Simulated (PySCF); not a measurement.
# What BHandHLYP and PBE0 cost for C4H7NSe

C4H7NSe (SMILES C=CC(=[Se])NC) has 13 atoms, and is taken here as neutral and with spin multiplicity 1. A run at the PBE0/def2-SVP level (137 basis functions) finished in 7.5 s in PySCF, on 1 thread of an Arm Neoverse V2. Every run below took under ten seconds.

Neighbour distances include: C–Se 1.78 Å, C–N 1.41 to 1.45 Å, C–C 1.33 to 1.44 Å, N–H 1.02 Å. The geometry need not be a minimum. Single points, computed with PySCF 2.14.0 (with in-house routines). Settings: density fitting. Each run used 1 thread of an Arm Neoverse V2.
- BHandHLYP (pcSseg-1, 161 functions): 9.5 s; energy −2612.43644 hartree, HOMO–LUMO gap 5.01 eV, dipole 3.60 D
- PBE0 (def2-SVP, 137 functions): 7.5 s; energy −2611.89002 hartree, HOMO–LUMO gap 3.00 eV, dipole 3.38 D

No ratio is drawn from the two times, since the runs differ in settings.

Each time is the wall time of a single run on a shared host, where other jobs can slow it. Results belong to these settings; their convergence is not shown here.
